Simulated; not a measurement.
# How long does r²SCAN take for C4H6O?

C4H6O (SMILES C=C(C)C=O) has 11 atoms, and is taken here as neutral and with spin multiplicity 3, which need not be its ground state. A run at the r²SCAN-D4/def2-SVP level (100 basis functions) needed 3.9 s, on 2 threads of an Intel Xeon at 2.7 GHz. Every run below took under a minute.

Neighbour distances: C–O 1.20 Å, C–C 1.33 to 1.49 Å, C–H 1.08 to 1.11 Å. Single point, computed with an electronic-structure code. Settings: def2-SVP (100 functions); unrestricted; no search from other starts. r²SCAN-D4 took 3.9 s on 2 threads of an Intel Xeon at 2.7 GHz. Result: energy −230.81273 hartree.

Another geometry was used too. Neighbour distances: C–O 1.11 Å, C–C 1.23 to 1.37 Å, C–H 1.00 to 1.02 Å. The geometry need not be a minimum. Single point with forces, run with an electronic-structure code. Settings: ANO-RCC-VTZP (234 functions); unrestricted. revPBE-D4 took 12 s on 4 threads of an Arm Neoverse V1. Result: energy −231.16295 hartree, dipole 0.23 D.

The r²SCAN-D4/def2-SVP run was launched with `dft run input.yaml --threads 2 --pin off --max-ram 5220MiB --events-out events.jsonl --progress --plain --runs-dir runs`.

Each time is the wall time of a single run on a shared host, where other jobs can slow it. The times of the program are those of a development build of December 2026. Unless noted, its times include a search for a lower state from other starts. Results belong to these settings; their convergence is not shown here.
